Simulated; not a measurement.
# AlH2TeCl: results and run times by method

AlH2TeCl (SMILES [Cl][AlH][TeH]) has 5 atoms, and is taken here as neutral and with spin multiplicity 1. A run at the CCSD(T)/def2-TZVPP level (162 basis functions) took 29 s, on 2 threads of an Intel Xeon Platinum 8259CL (Cascade Lake). Every run below took under a minute.

Neighbour distances: Al–Te 2.51 Å, Al–Cl 2.09 Å, Te–H 1.66 Å, Al–H 1.57 Å. Single points, computed with an electronic-structure code. Settings: def2-TZVPP (162 functions); core potential. Each one ran with 2 threads of an Intel Xeon Platinum 8259CL (Cascade Lake).

| Method | Energy (hartree) | Correlation energy (hartree) | HOMO–LUMO gap (eV) | Wall time | Notes |
| --- | --- | --- | --- | --- | --- |
| PBE-D4 | −971.64444 | – | – | 1.9 s |  |
| r²SCAN-D4 | −972.02634 | – | – | 3.5 s |  |
| B3LYP-D4 | −972.11336 | – | – | 2.5 s |  |
| PBE0-D4 | −971.72524 | – | 5.58 | 2.6 s |  |
| ωB97M-V | −971.90513 | – | – | 7.5 s |  |
| CCSD(T) | −970.47152 | −0.75805 | – | 29 s | 14 frozen orbitals |

On like hardware and at like settings, r²SCAN-D4 took about 1.8 times as long as PBE-D4, ωB97M-V about 4.0 times and CCSD(T) about 15 times.

Neighbour distances at the start: Al–Te 2.52 Å, Al–Cl 2.02 Å, Te–H 1.65 Å, Al–H 1.54 Å. Geometry optimisations, run with an electronic-structure code. Settings: core potential.

| Method | Basis | Energy (hartree) | Dipole (D) | Wall time | Hardware | Notes |
| --- | --- | --- | --- | --- | --- | --- |
| PBE-D4 | def2-SVP (72 functions) | −971.38582 | 0.84 | 57 s | 1 thread, AMD EPYC (Zen 3) |  |
| r²SCAN-D4 | def2-SVP (72 functions) | −971.76369 | 0.93 | 11 s | 1 thread, Arm Neoverse V1 | no search from other starts |
| PBE0-D4 | def2-TZVP (136 functions) | −971.72455 | 0.92 | 50 s | 2 threads, Intel Xeon Platinum 8259CL (Cascade Lake) |  |

No ratio to PBE-D4/def2-SVP is drawn for r²SCAN-D4/def2-SVP or PBE0-D4/def2-TZVP, since the runs differ in hardware and settings.

The CCSD(T)/def2-TZVPP run was launched with `dft run in.yaml --threads 2 --pin off --events-out ev --progress --plain --max-ram 4352MiB`.

Each time is the wall time of a single run on a shared host, where other jobs can slow it. The times of the program are those of a development build of December 2026. Unless noted, its times include a search for a lower state from other starts. The results hold for the settings shown, and need not be converged.
